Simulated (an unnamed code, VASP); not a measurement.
# The cost of calculations on NiO2

The system is a slab of composition NiO2. A run at the HSE06 level (3 atoms, 9×9×1 k mesh) needed 46 s in the unnamed code, on one NVIDIA H100 GPU and 2 threads of an AMD EPYC 7R13 (Zen 3).

Cell: 3 atoms, edges of 2.774, 2.774 and 28.152 Å, angles of 90°, 90° and 120°. Single points with forces, stress and bands on a path, computed with the unnamed code. Settings: no spin polarisation.

| Method | Basis | k mesh | Gap (eV) | Largest force (eV/Å) | Wall time | Hardware | Notes |
| --- | --- | --- | --- | --- | --- | --- | --- |
| PBE | PAW, 420 eV | 12×12×1 | 1.39 | 0.439 | 3.6 s | 2 threads, AMD EPYC 7R13 (Zen 3) | also fields on a grid |
| r²SCAN | PAW, 500 eV | 12×12×1 | 1.86 | 0.001 | 8.7 s | 2 threads, AMD EPYC 7R13 (Zen 3) | also fields on a grid |
| HF | PAW, 420 eV | 9×9×1 | 11.66 | 1.907 | 40 s | 1 × NVIDIA H100 + 2 threads, AMD EPYC 7R13 (Zen 3) | also fields on a grid |
| HSE06 | PAW, 420 eV | 9×9×1 | 3.33 | 0.353 | 46 s | 1 × NVIDIA H100 + 2 threads, AMD EPYC 7R13 (Zen 3) | also fields on a grid |
| PBE0 | PAW, 420 eV | 9×9×1 | 4.07 | 0.360 | 36 s | 1 × NVIDIA H100 + 2 threads, AMD EPYC 7R13 (Zen 3) |  |

No ratio to PBE is drawn for r²SCAN, HSE06 or PBE0, since the runs differ in hardware or settings.

The cell is the same as above. Single points with forces and stress, run with VASP 6.6.1. Settings: a 9×9×1 k mesh; no spin polarisation. Each one ran with 1 MPI rank on an Intel Xeon.

| Method | Basis | Gap (eV) | Largest force (eV/Å) | Notes |
| --- | --- | --- | --- | --- |
| PBE | PAW (Ni, O), 520 eV | 1.43 | 0.513 |  |
| r²SCAN | PAW (Ni, O), 580 eV | 1.86 | 0.130 | also fields on a grid |
| HSE06 | PAW (Ni, O), 520 eV | 3.19 | 0.250 |  |

The gap is 1.76 eV wider with HSE06 than with PBE.

The starting cell is the same as above. Relaxation of the atoms and part of the cell, computed with the unnamed code. Settings: plane waves to 420 eV with PAW; a 6×6×1 k mesh; no spin polarisation. HSE06 took 67 s on one NVIDIA H100 GPU and 2 threads of an AMD EPYC 7R13 (Zen 3). Result: gap 3.42 eV.

Another structure of this composition, at the start: 3 atoms, edges of 2.770, 2.770 and 28.476 Å, angles of 90°, 90° and 120°. Relaxations of the atoms and part of the cell, run with the unnamed code. Settings: a 12×12×1 k mesh; no spin polarisation. Hardware for each run: one NVIDIA H100 GPU and 2 threads of an AMD EPYC 7R13 (Zen 3).

| Method | Basis | Gap (eV) | Wall time | Notes |
| --- | --- | --- | --- | --- |
| PBEsol | PAW, 420 eV | none | 13 s |  |
| r²SCAN | PAW, 500 eV | none | 20 s | also fields on a grid |

No cost ratio is given, since the runs differ in settings.

Each step of the HSE06 (VASP) run was launched with `mpirun -np 1 vasp_std > vasp.out`.

Times are wall-clock times, each measured once on a host shared with other jobs, which makes it rough. Other jobs may have used the GPU too. The unnamed code was a development build of December 2026, and later builds may differ in speed. Gaps lie between the cell's highest filled and lowest empty level on the k mesh. Results belong to these settings; their convergence is not shown here.
